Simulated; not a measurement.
# The cost of calculations on HBrF

HBrF (SMILES Br.[F-]) has 3 atoms, and is taken here with a charge of −1 and with spin multiplicity 1. A run at the CCSD(T)/def2-TZVPPD level (114 basis functions) took 4.5 s, on 2 threads of an Arm Neoverse V2. Every run below took under ten seconds.

Neighbour distances: Br–H 1.47 Å. No bond of normal length joins F and HBr, which come within 2.36 Å. Single points, run with an electronic-structure code. Hardware for each run: 2 threads of an Arm Neoverse V2.

| Method | Basis | Energy (hartree) | Correlation energy (hartree) | Wall time | Notes |
| --- | --- | --- | --- | --- | --- |
| BLYP-D4 | def2-TZVPPD (114 functions) | −2674.70532 | – | 0.90 s |  |
| PBE-D4 | def2-TZVPPD (114 functions) | −2674.20121 | – | 0.70 s |  |
| B97M-V | def2-TZVPPD (114 functions) | −2674.17394 | – | 2.9 s |  |
| r²SCAN-D4 | def2-TZVPPD (114 functions) | −2674.61758 | – | 1.7 s |  |
| HF | STO-3G (24 functions) | −2642.88263 | – | 0.05 s |  |
| B3LYP-D4 | def2-TZVPPD (114 functions) | −2674.71358 | – | 1.1 s |  |
| HSE06-D4 | def2-TZVPPD (114 functions) | −2674.27893 | – | 1.1 s |  |
| ωB97M-V | def2-TZVPPD (114 functions) | −2674.49901 | – | 3.5 s |  |
| B2PLYP | def2-TZVPPD (114 functions) | −2674.24014 | – | 1.8 s | 10 frozen orbitals |
| MP2 | def2-QZVPPD (197 functions) | −2673.44654 | −0.92478 | 3.5 s | 10 frozen orbitals |
| CCSD(T) | def2-TZVPPD (114 functions) | −2673.07550 | −0.60658 | 4.5 s | 10 frozen orbitals |

At the same numerical settings on the same kind of machine, ωB97M-V/def2-TZVPPD took about 1.2 times as long as B97M-V/def2-TZVPPD, B2PLYP/def2-TZVPPD about 0.61 times and CCSD(T)/def2-TZVPPD about 1.6 times. A ratio under one can come from fewer iterations or a quieter host. No ratio to B97M-V/def2-TZVPPD is drawn for MP2/def2-QZVPPD, since the runs differ in settings.

The CCSD(T)/def2-TZVPPD run was launched with `dft run in.yaml --threads 2 --pin off --events-out ev --progress --plain --max-ram 5222MiB`.

Times are wall-clock times, each measured once on a host shared with other jobs, which makes it rough. The program was a development build of December 2026, and later builds may differ in speed. Unless noted, its times include a search for a lower state from other starts. The results hold for the settings shown, and need not be converged.
